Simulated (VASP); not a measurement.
# TiAl14N16 at 2 levels of theory: results, times and hardware

The system is a supercell of composition TiAl14N16 with a charge of −1 per cell. A run at the r²SCAN level (31 atoms, 1×1×1 shifted k mesh) needed 9.4 min in VASP, with 1 MPI rank on an AMD EPYC (Zen 5).

Cell: 31 atoms, edges of 6.260, 6.260 and 10.035 Å, angles of 90°, 90° and 120°, 10.98 Å³ per atom. Single points with forces, stress and populations, computed with VASP 6.6.1. Settings: spin-polarised; total moment held.
- PBE (plane waves to 520 eV with PAW (Al, N, Ti_sv); 1×1×1 mesh): 1.7 min with 1 MPI rank on an Intel Xeon Platinum 8481C (Sapphire Rapids); largest force 1.709 eV/Å, net moment 1.00 μB
- r²SCAN (plane waves to 580 eV with PAW (Al, N, Ti_sv); 1×1×1 shifted mesh; symmetry off): 9.4 min with 1 MPI rank on an AMD EPYC (Zen 5); largest force 0.260 eV/Å, net moment 1.00 μB

No cost ratio is given, since the runs differ in hardware and settings. The time of r²SCAN includes a first step with PBE, which took 3.2 min.

Each step of the r²SCAN run was launched with `mpirun -np 1 vasp_std > vasp.out`.

Each time is the wall time of a single run on a host shared with other jobs, which makes it rough. The 1×1×1 mesh is coarse, and a denser one would cost more. Results belong to these settings; their convergence is not shown here.
